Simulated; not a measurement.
# How long does r²SCAN take for YH3O3?

YH3O3 has 7 atoms, and is taken here as neutral and with spin multiplicity 3, which need not be its ground state. A run at the r²SCAN-D4/def2-SVP level (88 basis functions) needed 2.7 s, on 2 threads of an Arm Neoverse V2. Every run below took under ten seconds.

Neighbour distances: Y–O 1.95 to 2.05 Å, Y–H 2.69 to 2.70 Å, O–H 0.96 to 0.97 Å. Single points, run with an electronic-structure code. Settings: unrestricted. Each run used 2 threads of an Arm Neoverse V2.
- r²SCAN-D4 (def2-SVP, 88 functions; no search from other starts; core potential): 2.7 s; energy −265.53482 hartree
- HF (STO-3G, 45 functions): 1.6 s; energy −3520.78272 hartree

No cost ratio is given, since the runs differ in settings.

The r²SCAN-D4/def2-SVP run was launched with `dft run input.yaml --threads 2 --pin off --max-ram 5220MiB --events-out events.jsonl --progress --plain --runs-dir runs`.

Each time is the wall time of a single run on a shared host, where other jobs can slow it. The program was a development build of December 2026, and later builds may differ in speed. Unless noted, its times include a search for a lower state from other starts. The results hold for the settings shown, and need not be converged.
